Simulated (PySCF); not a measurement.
Timings for C6H9FO2: KT3 and B3LYP

C6H9FO2 (SMILES C=C(C(=O)O)C(F)CC) has 18 atoms, and is taken here as neutral and with spin multiplicity 1. A run at the B3LYP/def2-SVP level (171 basis functions) needed 12 s in PySCF, on 1 thread of an Arm Neoverse V1. Every run below took under a minute.

Neighbour distances include: C–F 1.39 Å, C–O 1.20 to 1.34 Å, C–C 1.33 to 1.53 Å, O–H 0.97 Å. Single point, computed with PySCF 2.14.0 (with in-house routines). Settings: def2-SVP (171 functions); density fitting; continuum solvent, tetrahydrofuran. B3LYP took 12 s on 1 thread of an Arm Neoverse V1. Result: energy −483.99229 hartree, HOMO–LUMO gap 6.19 eV, dipole 1.95 D.

The geometry is the same as above. NMR calculation, computed with PySCF 2.14.0 (with in-house routines). Settings: pcSseg-1 (198 functions); density fitting; continuum solvent, tetrahydrofuran. KT3 took 24 s on 1 thread of an Arm Neoverse V1. Result: mean C shielding 89.9 ppm, mean H shielding 28.12 ppm, HOMO–LUMO gap 4.35 eV.

Times are wall-clock times, each measured once on a host shared with other jobs, which makes it rough. The results hold for the settings shown, and need not be converged.
